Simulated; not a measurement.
# Timings for NaSnH3O: PBE, CCSD(T) and more

NaSnH3O has 6 atoms, and is taken here as neutral and with spin multiplicity 1. A run at the CCSD(T)/def2-TZVPP level (155 basis functions) took 61 s, on 2 threads of an Arm Neoverse V2. Every run below took under five minutes.

Neighbour distances: Sn–O 1.83 Å, Na–O 2.19 Å, Sn–H 1.70 Å, Na–H 1.95 Å. Single points, computed with an electronic-structure code. Settings: def2-TZVPP (155 functions); core potential. Each one ran with 2 threads of an Arm Neoverse V2.

| Method | Energy (hartree) | Correlation energy (hartree) | HOMO–LUMO gap (eV) | Wall time | Notes |
| --- | --- | --- | --- | --- | --- |
| PBE-D4 | −453.37310 | – | – | 2.6 s |  |
| r²SCAN-D4 | −453.57845 | – | – | 6.5 s |  |
| B3LYP-D4 | −453.66478 | – | – | 2.8 s |  |
| PBE0-D4 | −453.38088 | – | 0.83 | 2.8 s |  |
| ωB97M-V | −453.46419 | – | – | 10 s |  |
| CCSD(T) | −452.53792 | −0.79890 | – | 61 s | 6 frozen orbitals |

With matching settings and hardware, r²SCAN-D4 took about 2.5 times as long as PBE-D4, ωB97M-V about 3.9 times and CCSD(T) about 24 times.

The CCSD(T) run was launched with `dft run in.yaml --threads 2 --pin off --events-out ev --progress --plain --max-ram 4352MiB`.

Each time is the wall time of a single run on a shared host, where other jobs can slow it. The program was a development build of December 2026, and later builds may differ in speed. Unless noted, its times include a search for a lower state from other starts. The results hold for the settings shown, and need not be converged.
